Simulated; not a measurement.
# What HF and CCSD(T) cost for C4H10F3GeN

C4H10F3GeN (SMILES CC[N](CC)[Ge]([F])([F])[F]) has 19 atoms, and is taken here as neutral and with spin multiplicity 3, which need not be its ground state. A run at the CCSD(T)/def2-SVP level (194 basis functions) took 38 s, on one NVIDIA H100 GPU and 4 threads of an AMD EPYC 7R13 (Zen 3).

Neighbour distances include: Ge–F 1.71 to 1.72 Å, Ge–N 1.78 Å, C–N 1.45 to 1.46 Å, C–C 1.51 to 1.52 Å. Single points, computed with an electronic-structure code. Settings: unrestricted.

| Method | Basis | Energy (hartree) | Correlation energy (hartree) | Dipole (D) | Wall time | Hardware | Notes |
| --- | --- | --- | --- | --- | --- | --- | --- |
| HF | def2-SVPD (287 functions) | −2602.17373 | – | 9.83 | 12 s | 1 × NVIDIA H100 + 4 threads, AMD EPYC 7R13 (Zen 3) | scalar-relativistic; also forces |
| ωB97M-V | def2-SVP (194 functions) | −2588.68693 | – | – | 26 s | 4 threads, AMD EPYC 7R13 (Zen 3) |  |
| CCSD(T) | def2-SVP (194 functions) | −2586.28641 | −1.61171 | – | 38 s | 1 × NVIDIA H100 + 4 threads, AMD EPYC 7R13 (Zen 3) | 17 frozen orbitals; density fitting |

No ratio to HF/def2-SVPD is drawn for ωB97M-V/def2-SVP or CCSD(T)/def2-SVP, since the runs differ in hardware or settings.

The CCSD(T)/def2-SVP run was launched with `dft run in.yaml --threads 4 --pin off --events-out ev --progress --plain --max-ram 46080MiB --backend cuda --devices 0, --max-vram 37GiB`.

Each time is the wall time of a single run on a shared host, where other jobs can slow it. Other jobs may have used the GPU too. The times of the program are those of a development build of December 2026. Unless noted, its times include a search for a lower state from other starts. Results belong to these settings; their convergence is not shown here.
